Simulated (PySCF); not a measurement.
What mPW1PW91 and PBE0 cost for C5H8BFO2

C5H8BFO2 (SMILES CC[BH-]1OC(F)=CC=[O+]1) has 17 atoms, and is taken here as neutral and with spin multiplicity 1. An NMR calculation at the PBE0/pcSseg-1 level (193 basis functions) needed 27 s in PySCF, on 1 thread of an Arm Neoverse V2.

Neighbour distances include: C–F 1.31 Å, C–O 1.24 to 1.27 Å, B–O 1.54 to 1.58 Å, C–C 1.39 to 1.53 Å. NMR calculations, computed with PySCF 2.14.0 (with in-house routines). Settings: pcSseg-1 (193 functions); density fitting. Each one ran with 1 thread of an Arm Neoverse V2.

Method    Mean C shielding (ppm)  Mean H shielding (ppm)  HOMO–LUMO gap (eV)  Wall time  Notes
PBE0      88.9                    28.60                   5.13                27 s       continuum solvent, methanol
mPW1PW91  88.6                    28.74                   4.94                27 s

No ratio is drawn from the two times, since the runs differ in settings.

Times are wall-clock times, each measured once on a host shared with other jobs, which makes it rough. Results belong to these settings; their convergence is not shown here.
